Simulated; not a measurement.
# Timings for Ga36CN36O: PBE, HSE06 and more

The system is a slab of composition Ga36CN36O. A run at the HSE06-D3(BJ) level (74 atoms, 1×1×1 k mesh) took 4.6 min, on 8 threads of an Arm Neoverse V2. Every run below took under five minutes.

Cell: 74 atoms, edges of 9.567, 10.370 and 21.944 Å, angles of 90°. Single points, computed with an electronic-structure code. Settings: a 1×1×1 k mesh; no spin polarisation.

| Method | Basis | Gap (eV) | Largest force (eV/Å) | Wall time | Hardware | Notes |
| --- | --- | --- | --- | --- | --- | --- |
| PBE | PAW, 420 eV | 0.78 | 2.383 | 2.6 s | 1 × NVIDIA H100 + 4 threads, AMD EPYC 7R13 (Zen 3) | also forces |
| PBEsol | PAW, 420 eV | 0.78 | 2.626 | 4.4 s | 1 × NVIDIA H100 + 4 threads, AMD EPYC 7R13 (Zen 3) | also forces |
| r²SCAN | PAW, 500 eV | 1.02 | 2.801 | 5.1 s | 1 × NVIDIA H100 + 4 threads, AMD EPYC 7R13 (Zen 3) | also forces |
| HSE06-D3(BJ) | PAW, 420 eV | 1.57 | – | 4.6 min | 8 threads, Arm Neoverse V2 |  |
| HSE06-D3(BJ) | PAW, 420 eV | 1.57 | – | 17 s | 1 × NVIDIA H100 + 4 threads, AMD EPYC 7R13 (Zen 3) |  |

No ratio to PBE is drawn for r²SCAN, HSE06-D3(BJ) (CPU) or HSE06-D3(BJ) (GPU), since the runs differ in hardware or settings. From PBE to HSE06-D3(BJ) (CPU) the gap goes from 0.78 to 1.57 eV. The forces show that the atoms are well away from equilibrium.

The HSE06-D3(BJ) (CPU) run was launched with `dft run input.yaml --threads 8 --pin off --max-ram 15360MiB --backend cpu --events-out ev --progress --plain --runs-dir out`.

Each time is the wall time of a single run on a host shared with other jobs, which makes it rough. Other jobs may have used the GPU too. The program was a development build of December 2026, and later builds may differ in speed. Gaps lie between the cell's highest filled and lowest empty level on the k mesh. The results hold for the settings shown, and need not be converged.
